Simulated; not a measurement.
# Timings for CH6N2SeSi: LDA, CCSD(T) and more

CH6N2SeSi (SMILES NC(=[Se])N[SiH3]) has 11 atoms, and is taken here as neutral and with spin multiplicity 1. A run at the CCSD(T)/def2-TZVPP level (267 basis functions) took 2.3 min, on 4 threads of an Intel Xeon Platinum 8581C (Emerald Rapids). Every run below took under five minutes.

Neighbour distances include: C–Se 1.82 Å, Si–N 1.77 Å, C–N 1.34 to 1.35 Å, Si–H 1.48 to 1.49 Å. Single points, run with an electronic-structure code. Hardware for each run: 4 threads of an Intel Xeon Platinum 8581C (Emerald Rapids).

| Method | Basis | Energy (hartree) | Correlation energy (hartree) | HOMO–LUMO gap (eV) | Dipole (D) | Wall time | Notes |
| --- | --- | --- | --- | --- | --- | --- | --- |
| LDA | def2-TZVPP (267 functions) | −2836.52497 | – | 3.52 | – | 1.4 s |  |
| BLYP-D4 | def2-TZVPP (267 functions) | −2842.37158 | – | 3.53 | – | 2.0 s |  |
| B97M-V | def2-TZVPP (267 functions) | −2841.83839 | – | 4.11 | – | 6.5 s |  |
| r²SCAN-D4 | def2-TZVPP (267 functions) | −2842.25295 | – | 3.97 | 5.16 | 3.8 s | also forces |
| HSE06-D4 | def2-TZVPP (267 functions) | −2841.78708 | – | 4.77 | – | 3.3 s |  |
| PBE0-D4 | def2-TZVPP (267 functions) | −2841.79898 | – | 5.54 | – | 3.5 s |  |
| r²SCANh-D4 | def2-TZVPP (267 functions) | −2842.23974 | – | 4.70 | – | 4.1 s |  |
| PBE-QIDH | def2-TZVPP (267 functions) | −2841.36589 | – | – | – | 5.5 s | 17 frozen orbitals |
| MP2 | def2-QZVPP (510 functions) | −2840.52954 | −1.32240 | – | – | 21 s | 17 frozen orbitals |
| RPA@PBE | def2-TZVPP (267 functions) | −2840.62884 | −1.55773 | – | – | 4.2 s | 17 frozen orbitals |
| CCSD(T) | def2-TZVPP (267 functions) | −2840.18863 | −1.04502 | – | – | 2.3 min | 17 frozen orbitals |

With matching settings and hardware, PBE-QIDH/def2-TZVPP took about 4.1 times as long as LDA/def2-TZVPP, RPA@PBE/def2-TZVPP about 3.1 times and CCSD(T)/def2-TZVPP about 100 times. No ratio to LDA/def2-TZVPP is drawn for r²SCAN-D4/def2-TZVPP or MP2/def2-QZVPP, since the runs differ in settings.

The CCSD(T)/def2-TZVPP run was launched with `dft run in.yaml --threads 4 --pin off --events-out ev --progress --plain --max-ram 10444MiB`.

Times are wall-clock times, each measured once on a host shared with other jobs, which makes it rough. The times of the program are those of a development build of December 2026. Unless noted, its times include a search for a lower state from other starts. The results hold for the settings shown, and need not be converged.
